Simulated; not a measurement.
# BNHOClF: results and run times by method

BNHOClF (SMILES [O-]NB(F)Cl) has 6 atoms, and is taken here with a charge of −1 and with spin multiplicity 1. A run at the CCSD(T)/def2-SVPD level (121 basis functions) needed 16 s, on 2 threads of an Arm Neoverse V1.

Neighbour distances include: B–Cl 1.85 Å, N–O 1.36 Å, B–F 1.36 Å, B–N 1.37 Å. Single points, computed with an electronic-structure code. Hardware for each run: 2 threads of an Arm Neoverse V1.
- MP2 (def2-TZVPPD, 222 functions; 9 frozen orbitals): 4.5 s; energy −714.71437 hartree, correlation energy −1.00018 hartree
- CCSD(T) (def2-SVPD, 121 functions; 9 frozen orbitals): 16 s; energy −714.12641 hartree, correlation energy −0.85668 hartree

No cost ratio is given, since the runs differ in settings.

Another geometry was used too. Neighbour distances include: B–Cl 1.75 Å, N–O 1.28 Å, B–F 1.31 Å, B–N 1.43 Å. Single point, run with an electronic-structure code. Settings: def2-TZVPD (209 functions); no search from other starts. PBE0 took 11 s on 1 thread of an AMD EPYC (Zen 3). Result: energy −715.27381 hartree.

Another geometry was used too. Neighbour distances include: B–Cl 1.81 Å, N–O 1.35 Å, B–F 1.36 Å, B–N 1.35 Å. Single point, computed with an electronic-structure code. Settings: def2-SVPD (121 functions); no search from other starts. r²SCAN-D4 took 1.9 s on 2 threads of an Arm Neoverse V1. Result: energy −715.11744 hartree.

The CCSD(T)/def2-SVPD run was launched with `dft run input.yaml --threads 2 --pin off --max-ram 4350MiB --events-out events.jsonl --progress --plain --runs-dir runs`.

Each time is the wall time of a single run on a shared host, where other jobs can slow it. The program was a development build of December 2026, and later builds may differ in speed. Unless noted, its times include a search for a lower state from other starts. The results hold for the settings shown, and need not be converged.
